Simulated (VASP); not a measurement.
# How long does r²SCAN take for AuSb?

The system is a crystal of composition AuSb. A relaxation of cell and atoms at the r²SCAN level (2 atoms, 5×5×5 k mesh) finished in 3.0 min in VASP, with 1 MPI rank on an Intel Xeon Platinum 8259CL (Cascade Lake). Every run below took under five minutes.

Starting cell: 2 atoms, space group Pm-3m, edges of 3.572 Å, angles of 90°, 22.79 Å³ per atom. Relaxations of cell and atoms, computed with VASP 6.6.1. Settings: a 5×5×5 k mesh; no spin polarisation. Each one ran with 1 MPI rank on an Intel Xeon Platinum 8259CL (Cascade Lake).

| Method | Basis | Relaxed volume (Å³/atom) | Gap (eV) | Wall time |
| --- | --- | --- | --- | --- |
| PBE | PAW (Au, Sb), 500 eV | 22.64 | none | 32 s |
| r²SCAN | PAW (Au, Sb), 550 eV | 22.28 | none | 3.0 min |

No cost ratio is given, since the runs differ in settings. The time of r²SCAN includes a first relaxation with PBE, which took 25 s.

Each step of the r²SCAN run was launched with `mpirun -np 1 vasp_std > vasp.out`.

Times are wall-clock times, each measured once on a shared host, where other jobs can slow it. Results belong to these settings; their convergence is not shown here.
